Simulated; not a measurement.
# How long does r²SCAN take for MgY2ReO6?

The system is a periodic cell of composition MgY2ReO6. A relaxation of the atoms at the r²SCAN level (10 atoms, 6×6×6 k mesh) finished in 1.9 min, on 2 threads of an Arm Neoverse N1, building on an earlier run. Every run below took under five minutes.

Starting cell: 10 atoms, edges of 5.484, 5.484 and 5.499 Å, angles of 60.1°, 60.1° and 90°, 11.73 Å³ per atom. Relaxation of the atoms, computed with an electronic-structure code. Further output: DOS, populations and fields on a grid. Settings: plane waves to 500 eV with PAW; a 6×6×6 k mesh; no spin polarisation; started from an earlier run. r²SCAN took 1.9 min on 2 threads of an Arm Neoverse N1. Result: no gap.

Another cell: 10 atoms, edges of 5.441, 5.441 and 5.457 Å, angles of 60.1°, 60.1° and 90°, 11.46 Å³ per atom. Single point with forces and stress, computed with an electronic-structure code. Settings: plane waves to 420 eV with PAW; a 5×5×5 k mesh; no spin polarisation. PBE took 6.8 s on 1 thread of an Arm Neoverse V2. Result: no gap, pressure 8.3 GPa, largest force 1.463 eV/Å.

The forces show that the atoms are well away from equilibrium.

The r²SCAN run was launched with `dft run input.yaml --threads 2 --pin off --max-ram 2560MiB --backend cpu --events-out ev --progress --plain --runs-dir out`.

Times are wall-clock times, each measured once on a host shared with other jobs, which makes it rough. The times of the program are those of a development build of December 2026. The results hold for the settings shown, and need not be converged.
